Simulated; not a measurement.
Ga7 at 5 levels of theory: results, times and hardware

Ga7 has 7 atoms, and is taken here with a charge of −1 and with spin multiplicity 1. A run at the PBE0-D4/def2-SVP level (224 basis functions) took 14 s, on 4 threads of an AMD EPYC 7R43 (Zen 3), building on an earlier run. Every run below took under a minute.

Neighbour distances: Ga–Ga 2.45 to 2.81 Å. Single points, run with an electronic-structure code. Settings: def2-SVP (224 functions); no search from other starts; started from an earlier run. Each one ran with 4 threads of an AMD EPYC 7R43 (Zen 3).

Method      Energy (hartree)  HOMO–LUMO gap (eV)  Wall time  Notes
PBE-D4      −13470.44028      0.71                5.5 s      also forces
revPBE-D4   −13471.49305      0.72                4.7 s
r²SCAN-D4   −13472.38937      0.84                12 s
PBE0-D4     −13470.67409      1.76                14 s
r²SCAN0-D4  −13472.18041      1.84                21 s

No ratio to PBE-D4 is drawn for r²SCAN-D4, PBE0-D4 or r²SCAN0-D4, since the runs differ in settings.

The PBE0-D4 run was launched with:
    dft run in.yaml --threads 4 --pin off --events-out ev --progress --plain --max-ram 4787MiB

Times are wall-clock times, each measured once on a host shared with other jobs, which makes it rough. The program was a development build of December 2026, and later builds may differ in speed. Results belong to these settings; their convergence is not shown here.
